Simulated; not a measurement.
# Mg2H3: results and run times by method

Mg2H3 has 5 atoms, and is taken here with a charge of −1 and with spin multiplicity 3, which need not be its ground state. A run at the CCSD(T)/def2-TZVPPD level (121 basis functions) needed 24 s, on 4 threads of an Arm Neoverse V1, building on an earlier run. Every run below took under a minute.

Neighbour distances: Mg–Mg 2.71 Å, Mg–H 1.75 to 1.91 Å. Single points, computed with an electronic-structure code. Settings: unrestricted; no search from other starts; started from an earlier run. Each run used 4 threads of an Arm Neoverse V1.

| Method | Basis | Energy (hartree) | Correlation energy (hartree) | Wall time | Notes |
| --- | --- | --- | --- | --- | --- |
| PBE-D4 | def2-TZVPD (97 functions) | −401.67404 | – | 0.85 s |  |
| r²SCAN-D4 | def2-TZVPD (97 functions) | −401.87534 | – | 2.1 s |  |
| HF | def2-TZVPD (97 functions) | −400.92809 | – | 0.35 s |  |
| HSE06-D4 | def2-TZVPD (97 functions) | −401.70272 | – | 1.1 s |  |
| r²SCAN0-D4 | def2-TZVPD (97 functions) | −401.86406 | – | 2.2 s |  |
| ωB97M-V | def2-TZVPD (97 functions) | −401.87270 | – | 3.5 s |  |
| MP2 | def2-TZVPD (97 functions) | −401.34599 | −0.41788 | 0.55 s | 2 frozen orbitals |
| RPA@PBE | def2-TZVPD (97 functions) | −401.62386 | −0.71863 | 1.2 s | 2 frozen orbitals |
| CCSD(T) | def2-TZVPPD (121 functions) | −401.40070 | −0.47168 | 24 s | 2 frozen orbitals |

No ratio to PBE-D4/def2-TZVPD is drawn for the higher levels, because of different settings or a start from an earlier run. The highest filled level lies above zero in at least one run, where the extra charge is then held only by the finite basis.

The CCSD(T)/def2-TZVPPD run was launched with `dft run in.yaml --threads 4 --pin off --events-out ev --progress --plain --max-ram 3916MiB`.

Times are wall-clock times, each measured once on a host shared with other jobs, which makes it rough. The program was a development build of December 2026, and later builds may differ in speed. The results hold for the settings shown, and need not be converged.
